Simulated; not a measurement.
# How long does CCSD(T) take for C2H4SSi?

C2H4SSi has 8 atoms, and is taken here as neutral and with spin multiplicity 1. A run at the CCSD(T)/def2-TZVPP level (202 basis functions) took 38 s, on 2 threads of an Intel Xeon 6975P-C (Granite Rapids). Every run below took under a minute.

Neighbour distances: C–S 1.57 to 1.64 Å, Si–C 1.84 Å, Si–H 1.48 to 1.49 Å, C–H 1.08 Å. Single points, run with an electronic-structure code. Settings: def2-TZVPP (202 functions). Each run used 2 threads of an Intel Xeon 6975P-C (Granite Rapids).

| Method | Energy (hartree) | Correlation energy (hartree) | HOMO–LUMO gap (eV) | Wall time | Notes |
| --- | --- | --- | --- | --- | --- |
| PBE-D4 | −765.72563 | – | – | 1.9 s |  |
| r²SCAN-D4 | −766.04073 | – | – | 3.1 s |  |
| B3LYP-D4 | −766.19079 | – | – | 2.9 s |  |
| PBE0-D4 | −765.77935 | – | 2.86 | 2.6 s |  |
| ωB97M-V | −766.05029 | – | – | 8.0 s |  |
| CCSD(T) | −765.04542 | −0.69748 | – | 38 s | 12 frozen orbitals |

At the same numerical settings on the same kind of machine, r²SCAN-D4 took about 1.6 times as long as PBE-D4, ωB97M-V about 4.2 times and CCSD(T) about 20 times.

The CCSD(T) run was launched with `dft run in.yaml --threads 2 --pin off --events-out ev --progress --plain --max-ram 4352MiB`.

Times are wall-clock times, each measured once on a shared host, where other jobs can slow it. The times of the program are those of a development build of December 2026. Unless noted, its times include a search for a lower state from other starts. The results hold for the settings shown, and need not be converged.
